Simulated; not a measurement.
# Timings for In9Sb9H24: PBE and PBE0

In9Sb9H24 has 42 atoms, and is taken here with a charge of +1 and with spin multiplicity 2. A run at the PBE0-D4/def2-TZVP level (1044 basis functions) needed 78 s, on one NVIDIA H100 GPU and 5 threads of an AMD EPYC 7R13 (Zen 3).

Neighbour distances: In–Sb 2.85 to 2.96 Å, Sb–H 1.72 Å, In–H 1.74 to 1.75 Å. Single points, computed with an electronic-structure code. Settings: def2-TZVP (1044 functions); unrestricted; no search from other starts; density fitting; core potential. Each run used one NVIDIA H100 GPU and 5 threads of an AMD EPYC 7R13 (Zen 3).

| Method | Energy (hartree) | Wall time | Notes |
| --- | --- | --- | --- |
| PBE-D4 | −3888.06085 | 44 s | started from an earlier run |
| PBE0-D4 | −3888.17732 | 78 s |  |

No ratio is drawn from the two times, since the runs differ in settings.

The PBE0-D4 run was launched with `dft run in.yaml --threads 5 --pin off --events-out ev --progress --plain --max-ram 66560MiB --backend cuda --devices 0, --max-vram 37GiB`.

Times are wall-clock times, each measured once on a shared host, where other jobs can slow it. Other jobs may have used the GPU too. The program was a development build of December 2026, and later builds may differ in speed. The results hold for the settings shown, and need not be converged.
